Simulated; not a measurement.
# The cost of calculations on C5H6BF

C5H6BF (SMILES BC1=C(F)C=CC1) has 13 atoms, and is taken here as neutral and with spin multiplicity 1. A run at the CCSD(T)/def2-SVP level (128 basis functions) took 36 s, on 2 threads of an Intel Xeon at 2.7 GHz. Every run below took under a minute.

Neighbour distances include: C–F 1.33 Å, C–C 1.37 to 1.51 Å, B–C 1.52 Å, C–H 1.10 to 1.11 Å. Single points, computed with an electronic-structure code. Each one ran with 2 threads of an Intel Xeon at 2.7 GHz.
- MP2 (def2-TZVPP, 301 functions; 7 frozen orbitals): 16 s; energy −318.16363 hartree, correlation energy −1.13770 hartree
- CCSD(T) (def2-SVP, 128 functions; 7 frozen orbitals): 36 s; energy −317.66937 hartree, correlation energy −1.00510 hartree

No ratio is drawn from the two times, since the runs differ in settings.

Another geometry was used too. Neighbour distances include: C–F 1.34 Å, C–C 1.34 to 1.51 Å, B–C 1.52 Å, C–H 1.07 to 1.09 Å. Single point, run with an electronic-structure code. Settings: def2-SVP (128 functions); no search from other starts. r²SCAN-D4 took 2.2 s on 2 threads of an Intel Xeon at 2.7 GHz. Result: energy −318.36896 hartree, HOMO–LUMO gap 3.54 eV.

The CCSD(T)/def2-SVP run was launched with `dft run input.yaml --threads 2 --pin off --max-ram 5220MiB --events-out events.jsonl --progress --plain --runs-dir runs`.

Each time is the wall time of a single run on a host shared with other jobs, which makes it rough. The program was a development build of December 2026, and later builds may differ in speed. Unless noted, its times include a search for a lower state from other starts. The results hold for the settings shown, and need not be converged.
